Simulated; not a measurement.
# How long does CCSDT(Q) take for AlP2H?

AlP2H has 4 atoms, and is taken here with a charge of +1 and with spin multiplicity 2. A run at the CCSDT(Q)/cc-pVDZ level (59 basis functions) needed 2.4 min, on 1 thread of an Arm Neoverse V2. Every run below took under five minutes.

Neighbour distances: P–P 2.08 Å, Al–P 2.38 Å, P–H 1.42 Å. Single points, computed with an electronic-structure code. Settings: cc-pVDZ (59 functions); unrestricted. Each run used 1 thread of an Arm Neoverse V2.

| Method | Energy (hartree) | Correlation energy (hartree) | Wall time | Notes |
| --- | --- | --- | --- | --- |
| PBE | −924.96346 | – | 15 s |  |
| B97M-V | −925.17821 | – | 58 s |  |
| r²SCAN | −925.32335 | – | 29 s | also forces |
| HF | −923.70414 | – | 7.0 s |  |
| B3LYP | −925.46714 | – | 4.7 s |  |
| PBE0 | −925.03682 | – | 6.5 s | also forces |
| ωB97M-V | −925.35733 | – | 22 s | also forces |
| PBE-QIDH | −924.74039 | – | 13 s | 15 frozen orbitals |
| MP2 | −925.77520 | −0.21711 | 13 s | 15 frozen orbitals; scalar-relativistic; also forces |
| RPA@PBE | −924.12707 | −0.47049 | 21 s | 15 frozen orbitals |
| CCSD(T) | −923.99286 | −0.28872 | 49 s | 15 frozen orbitals |
| CCSDT(Q) | −923.99809 | −0.29395 | 2.4 min | 15 frozen orbitals |

No ratio to PBE is drawn for the higher levels, because of different settings or searches for a lower state. ⟨S²⟩ of the unrestricted determinant reaches 1.44, against 0.75 for a pure spin state. CCSDT(Q) lies 5.23 millihartree below CCSD(T). The T1 diagnostic reaches 0.087, so coupled cluster is less dependable here than usual.

The CCSDT(Q) run was launched with `dft run in.yaml --threads 1 --pin off --events-out ev --progress --plain --max-ram 2393MiB`.

Times are wall-clock times, each measured once on a host shared with other jobs, which makes it rough. The program was a development build of December 2026, and later builds may differ in speed. Unless noted, its times include a search for a lower state from other starts. The results hold for the settings shown, and need not be converged.
